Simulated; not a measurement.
# The cost of calculations on NaLi5Ge4

The system is a crystal of composition NaLi5Ge4. A relaxation of cell and atoms at the r²SCAN level (10 atoms, 5×5×5 k mesh) needed 5.5 min, on 2 threads of an Arm Neoverse V1, building on an earlier run. Every run below took under ten minutes.

Starting cell: 10 atoms, space group R3m, edges of 4.470, 4.470 and 10.362 Å, angles of 77.5°, 102.5° and 120°, 17.37 Å³ per atom. Relaxation of cell and atoms, computed with an electronic-structure code. Further output: DOS, populations and fields on a grid. Settings: plane waves to 500 eV with PAW; a 5×5×5 k mesh; no spin polarisation; started from an earlier run. r²SCAN took 5.5 min on 2 threads of an Arm Neoverse V1. Result: relaxed volume 17.54 Å³/atom, no gap.

Another cell: 10 atoms, space group R3m, edges of 4.370, 4.370 and 10.129 Å, angles of 77.5°, 102.5° and 120°, 16.22 Å³ per atom. Single point with forces and stress, computed with an electronic-structure code. Settings: plane waves to 420 eV with PAW; a 5×5×5 k mesh; no spin polarisation. PBE took 15 s on 1 thread of an Arm Neoverse V2. Result: no gap, pressure 3.4 GPa, largest force 0.991 eV/Å.

The forces show that the atoms are well away from equilibrium.

The r²SCAN run was launched with `dft run input.yaml --threads 2 --pin off --max-ram 2560MiB --backend cpu --events-out ev --progress --plain --runs-dir out`.

Each time is the wall time of a single run on a shared host, where other jobs can slow it. The times of the program are those of a development build of December 2026. The results hold for the settings shown, and need not be converged.
